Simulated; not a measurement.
# What r²SCAN and PBE0 cost for C2H2BFLi

C2H2BFLi has 7 atoms, and is taken here with a charge of +1 and with spin multiplicity 3, which need not be its ground state. A run at the PBE0/def2-TZVPD level (186 basis functions) needed 57 s, on 1 thread of an Arm Neoverse V2.

Neighbour distances include: B–F 1.41 Å, C–C 1.22 Å, Li–F 1.76 Å, B–C 1.49 Å. Single point, computed with an electronic-structure code. Settings: def2-TZVPD (186 functions); unrestricted. PBE0 took 57 s on 1 thread of an Arm Neoverse V2. Result: energy −209.10272 hartree.

Another geometry was used too. Neighbour distances include: B–F 1.39 Å, C–C 1.21 Å, Li–F 1.70 Å, B–C 1.49 Å. Single point, computed with an electronic-structure code. Settings: def2-SVP (75 functions); unrestricted; no search from other starts. r²SCAN-D4 took 14 s on 1 thread of an Arm Neoverse V2. Result: energy −209.00027 hartree.

The PBE0/def2-TZVPD run was launched with `dft run input.yaml --threads 1 --pin off --max-ram 2610MiB --events-out events.jsonl --progress --plain --runs-dir runs`.

Times are wall-clock times, each measured once on a host shared with other jobs, which makes it rough. The times of the program are those of a development build of December 2026. Unless noted, its times include a search for a lower state from other starts. The results hold for the settings shown, and need not be converged.
